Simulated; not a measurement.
# AlBH4SO at 6 levels of theory: results, times and hardware

AlBH4SO has 8 atoms, and is taken here as neutral and with spin multiplicity 1. A run at the CCSD(T)/def2-TZVPP level (202 basis functions) needed 75 s, on 2 threads of an Arm Neoverse V1.

Neighbour distances include: Al–S 2.17 Å, Al–O 1.68 Å, B–O 1.33 Å, S–H 1.34 Å. Single points, computed with an electronic-structure code. Settings: def2-TZVPP (202 functions). Each one ran with 2 threads of an Arm Neoverse V1.
- PBE-D4: 4.0 s; energy −742.85075 hartree
- r²SCAN-D4: 6.5 s; energy −743.17968 hartree
- B3LYP-D4: 6.0 s; energy −743.34969 hartree
- PBE0-D4: 4.9 s; energy −742.91639 hartree, HOMO–LUMO gap 6.98 eV
- ωB97M-V: 14 s; energy −743.21046 hartree
- CCSD(T) (12 frozen orbitals): 75 s; energy −742.18164 hartree, correlation energy −0.65083 hartree

On like hardware and at like settings, r²SCAN-D4 took about 1.6 times as long as PBE-D4, ωB97M-V about 3.5 times and CCSD(T) about 19 times.

The CCSD(T) run was launched with `dft run in.yaml --threads 2 --pin off --events-out ev --progress --plain --max-ram 4352MiB`.

Each time is the wall time of a single run on a shared host, where other jobs can slow it. The program was a development build of December 2026, and later builds may differ in speed. Unless noted, its times include a search for a lower state from other starts. Results belong to these settings; their convergence is not shown here.
